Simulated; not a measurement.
# Timings for C6H5BO3: r²SCAN, CCSD(T) and more

C6H5BO3 (SMILES BC1=CC(=O)C=C(O)C1=O) has 15 atoms, and is taken here as neutral and with spin multiplicity 1. A run at the CCSD(T)/def2-SVP level (165 basis functions) took 3.8 min, on 2 threads of an Intel Xeon at 2.5 GHz (Skylake/Cascade Lake). Every run below took under five minutes.

Neighbour distances include: C–O 1.21 to 1.33 Å, C–C 1.35 to 1.51 Å, B–C 1.55 Å, O–H 0.97 Å. Single points, computed with an electronic-structure code. Each run used 2 threads of an Intel Xeon at 2.5 GHz (Skylake/Cascade Lake).
- MP2 (def2-TZVPP, 380 functions; 10 frozen orbitals): 81 s; energy −481.22830 hartree, correlation energy −1.69636 hartree
- CCSD(T) (def2-SVP, 165 functions; 10 frozen orbitals): 3.8 min; energy −480.45156 hartree, correlation energy −1.47683 hartree

No ratio is drawn from the two times, since the runs differ in settings.

Another geometry was used too. Neighbour distances include: C–O 1.21 to 1.34 Å, C–C 1.35 to 1.50 Å, B–C 1.56 Å, O–H 0.97 Å. Single point, computed with an electronic-structure code. Settings: def2-SVP (165 functions); no search from other starts. r²SCAN-D4 took 8.7 s on 2 threads of an Intel Xeon at 2.5 GHz (Skylake/Cascade Lake). Result: energy −481.49285 hartree, HOMO–LUMO gap 1.96 eV.

The CCSD(T)/def2-SVP run was launched with `dft run input.yaml --threads 2 --pin off --max-ram 5220MiB --events-out events.jsonl --progress --plain --runs-dir runs`.

Times are wall-clock times, each measured once on a shared host, where other jobs can slow it. The times of the program are those of a development build of December 2026. Unless noted, its times include a search for a lower state from other starts. Results belong to these settings; their convergence is not shown here.
